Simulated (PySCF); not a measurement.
# What PBE0 and HSE06 cost for C8H12O2

C8H12O2 (SMILES CC(=O)C(C)=C(C)C(C)=O) has 22 atoms, and is taken here as neutral and with spin multiplicity 1. An NMR calculation at the HSE06/pcSseg-1 level (230 basis functions) needed 67 s in PySCF, on 1 thread of an Intel Xeon Platinum 8581C (Emerald Rapids). Every run below took under five minutes.

Neighbour distances: C–O 1.20 to 1.21 Å, C–C 1.34 to 1.52 Å, C–H 1.09 Å. NMR calculation, run with PySCF 2.14.0 (with in-house routines). Settings: pcSseg-1 (230 functions); density fitting; continuum solvent, cyclohexane. HSE06 took 67 s on 1 thread of an Intel Xeon Platinum 8581C (Emerald Rapids). Result: mean C shielding 84.2 ppm, mean H shielding 29.49 ppm, HOMO–LUMO gap 4.64 eV.

Another geometry was used too. Neighbour distances: C–O 1.21 Å, C–C 1.35 to 1.51 Å, C–H 1.08 to 1.09 Å. NMR calculation, run with PySCF 2.14.0 (with in-house routines). Settings: pcSseg-1 (230 functions); density fitting. PBE0 took 46 s on 1 thread of an Intel Xeon Platinum 8581C (Emerald Rapids). Result: mean C shielding 84.2 ppm, mean H shielding 29.44 ppm, HOMO–LUMO gap 5.22 eV.

Each time is the wall time of a single run on a host shared with other jobs, which makes it rough. Results belong to these settings; their convergence is not shown here.
